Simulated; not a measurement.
# AlSiSO at 2 levels of theory: results, times and hardware

AlSiSO (SMILES [O-][Al+][Si]#[S+]) has 4 atoms, and is taken here with a charge of +1 and with spin multiplicity 1. A run at the r²SCAN-D4/def2-SVP level (68 basis functions) needed 4.2 s, on 1 thread of an AMD EPYC (Zen 3). Every run below took under ten seconds.

Neighbour distances: Si–S 1.98 Å, Al–Si 2.45 Å, Al–O 1.57 Å. Single points, run with an electronic-structure code. Each run used 1 thread of an AMD EPYC (Zen 3).

| Method | Basis | Energy (hartree) | Wall time | Notes |
| --- | --- | --- | --- | --- |
| r²SCAN-D4 | def2-SVP (68 functions) | −1004.53367 | 4.2 s | no search from other starts |
| HF | STO-3G (32 functions) | −991.36348 | 0.70 s |  |

No ratio is drawn from the two times, since the runs differ in settings.

The r²SCAN-D4/def2-SVP run was launched with `dft run input.yaml --threads 1 --pin off --max-ram 2610MiB --events-out events.jsonl --progress --plain --runs-dir runs`.

Each time is the wall time of a single run on a host shared with other jobs, which makes it rough. The program was a development build of December 2026, and later builds may differ in speed. Unless noted, its times include a search for a lower state from other starts. The results hold for the settings shown, and need not be converged.
